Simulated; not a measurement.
# The cost of calculations on C3H5Be

C3H5Be has 9 atoms, and is taken here as neutral and with spin multiplicity 2. A run at the r²SCAN-D4/def2-SVP level (76 basis functions) took 4.2 s, on 1 thread of an Intel Xeon Platinum 8375C (Ice Lake). Every run below took under ten seconds.

Neighbour distances: C–C 1.31 to 1.41 Å, Be–C 1.78 to 1.82 Å, C–H 1.08 to 1.09 Å, Be–H 1.27 Å. Single points, run with an electronic-structure code. Settings: unrestricted. Each run used 1 thread of an Intel Xeon Platinum 8375C (Ice Lake).
- r²SCAN-D4 (def2-SVP, 76 functions; no search from other starts): 4.2 s; energy −131.76742 hartree
- HF (STO-3G, 25 functions): 0.32 s; energy −129.42905 hartree

No cost ratio is given, since the runs differ in settings. ⟨S²⟩ of the unrestricted determinant reaches 1.05, against 0.75 for a pure spin state.

The r²SCAN-D4/def2-SVP run was launched with `dft run input.yaml --threads 1 --pin off --max-ram 2610MiB --events-out events.jsonl --progress --plain --runs-dir runs`.

Each time is the wall time of a single run on a shared host, where other jobs can slow it. The program was a development build of December 2026, and later builds may differ in speed. Unless noted, its times include a search for a lower state from other starts. Results belong to these settings; their convergence is not shown here.
